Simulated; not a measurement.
SnI4: results and run times by method

SnI4 has 5 atoms, and is taken here with a charge of +1 and with spin multiplicity 2. A run at the CCSD(T)/def2-TZVPP level (250 basis functions) needed 2.0 min, on one NVIDIA H100 GPU and 2 threads of an AMD EPYC 7R13 (Zen 3). Every run below took under ten minutes.

Neighbour distances: Sn–I 2.66 Å. Single points, run with an electronic-structure code. Settings: unrestricted; core potential.

Method     Basis                       Energy (hartree)  Correlation energy (hartree)  Wall time  Hardware                                            Notes
PBE-D4     def2-TZVPP (250 functions)  −1404.96948       –                             2.3 min    2 threads, AMD EPYC 7R13 (Zen 3)
r²SCAN-D4  def2-TZVPP (250 functions)  −1405.54823       –                             6.3 min    2 threads, AMD EPYC 7R13 (Zen 3)
B3LYP-D4   def2-TZVPP (250 functions)  −1405.45771       –                             8.1 min    2 threads, AMD EPYC 7R13 (Zen 3)
PBE0-D4    def2-TZVPP (250 functions)  −1405.06079       –                             8.0 min    2 threads, AMD EPYC 7R13 (Zen 3)
ωB97X-V    def2-TZVPP (250 functions)  −1404.89654       –                             9.0 min    2 threads, AMD EPYC 7R13 (Zen 3)
B2PLYP     def2-TZVPP (250 functions)  −1404.10296       –                             6.6 min    2 threads, AMD EPYC 7R13 (Zen 3)                    20 frozen orbitals
MP2        def2-QZVPP (410 functions)  −1403.02656       −3.15539                      56 s       1 × NVIDIA H100 + 2 threads, AMD EPYC 7R13 (Zen 3)  20 frozen orbitals
CCSD(T)    def2-TZVPP (250 functions)  −1402.04605       −2.18316                      2.0 min    1 × NVIDIA H100 + 2 threads, AMD EPYC 7R13 (Zen 3)  20 frozen orbitals

No ratio to PBE-D4/def2-TZVPP is drawn for the higher levels, because of different hardware or settings or searches for a lower state.

The CCSD(T)/def2-TZVPP run was launched with:
    dft run in.yaml --threads 2 --pin off --events-out ev --progress --plain --max-ram 22528MiB --backend cuda --devices 0, --max-vram 18GiB

Times are wall-clock times, each measured once on a host shared with other jobs, which makes it rough. Other jobs may have used the GPU too. The times of the program are those of a development build of December 2026. Unless noted, its times include a search for a lower state from other starts. Results belong to these settings; their convergence is not shown here.
